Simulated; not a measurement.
# What LDA and RPA@PBE cost for NaAg4

NaAg4 has 5 atoms, and is taken here as neutral and with spin multiplicity 2. A run at the RPA@PBE/def2-TZVP level (192 basis functions) finished in 17 s, on 4 threads of an Arm Neoverse V1, building on an earlier run. Every run below took under five minutes.

Neighbour distances: Ag–Ag 2.71 to 2.82 Å, Na–Ag 2.86 to 3.08 Å. Single points, computed with an electronic-structure code. Settings: unrestricted; no search from other starts. Each one ran with 4 threads of an Arm Neoverse V1.

| Method | Basis | Energy (hartree) | Correlation energy (hartree) | Wall time | Notes |
| --- | --- | --- | --- | --- | --- |
| LDA | def2-TZVP (192 functions) | −748.54070 | – | 2.9 s | core potential; started from an earlier run |
| revPBE-D4 | def2-TZVP (192 functions) | −750.58299 | – | 7.5 s | core potential; started from an earlier run |
| r²SCAN-D4 | def2-TZVP (192 functions) | −750.54955 | – | 18 s | core potential; started from an earlier run |
| HF | STO-3G (117 functions) | −20746.31351 | – | 73 s |  |
| HSE06-D4 | def2-TZVP (192 functions) | −750.23991 | – | 12 s | core potential; started from an earlier run |
| PBE0-D4 | def2-TZVP (192 functions) | −750.24743 | – | 14 s | core potential; started from an earlier run |
| MP2 | def2-TZVP (192 functions) | −748.52595 | −2.16314 | 16 s | 1 frozen orbital; core potential; started from an earlier run |
| RPA@PBE | def2-TZVP (192 functions) | −749.08674 | −2.82480 | 17 s | 1 frozen orbital; core potential; started from an earlier run |

No ratio to LDA/def2-TZVP is drawn for the higher levels, because of a start from an earlier run. ⟨S²⟩ of the unrestricted determinant reaches 4.15, against 0.75 for a pure spin state.

The RPA@PBE/def2-TZVP run was launched with `dft run in.yaml --threads 4 --pin off --events-out ev --progress --plain --max-ram 4787MiB`.

Times are wall-clock times, each measured once on a shared host, where other jobs can slow it. The times of the program are those of a development build of December 2026. Results belong to these settings; their convergence is not shown here.
